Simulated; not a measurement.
# Ru2B: results and run times by method

The system is a crystal of composition Ru2B. A run at the r²SCAN level (6 atoms, 10×10×10 k mesh) finished in 29 s, on 1 thread of an Intel Xeon at 2.7 GHz. Every run below took under a minute.

Starting cell: 6 atoms, space group I4/mcm, edges of 4.429 Å, angles of 104.9°, 104.9° and 119.1°, 10.91 Å³ per atom. Relaxation of cell and atoms, computed with an electronic-structure code. Settings: plane waves to 420 eV with PAW; a 5×5×5 k mesh; no spin polarisation. PBE took 28 s on 1 thread of an Intel Xeon at 2.7 GHz. Result: relaxed volume 11.18 Å³/atom, no gap.

Another cell: 6 atoms, space group I4/mcm, edges of 4.439 Å, angles of 107.3°, 107.3° and 113.8°, 11.18 Å³ per atom. Single point with forces and stress, run with an electronic-structure code. Settings: plane waves to 500 eV with PAW; a 10×10×10 k mesh; no spin polarisation. r²SCAN took 29 s on 1 thread of an Intel Xeon at 2.7 GHz. Result: no gap, pressure −5.4 GPa, largest force 0.006 eV/Å.

The r²SCAN run was launched with `dft run input.yaml --threads 1 --pin off --max-ram 2560MiB --backend cpu --events-out ev --progress --plain --runs-dir out`.

Times are wall-clock times, each measured once on a shared host, where other jobs can slow it. The program was a development build of December 2026, and later builds may differ in speed. Results belong to these settings; their convergence is not shown here.
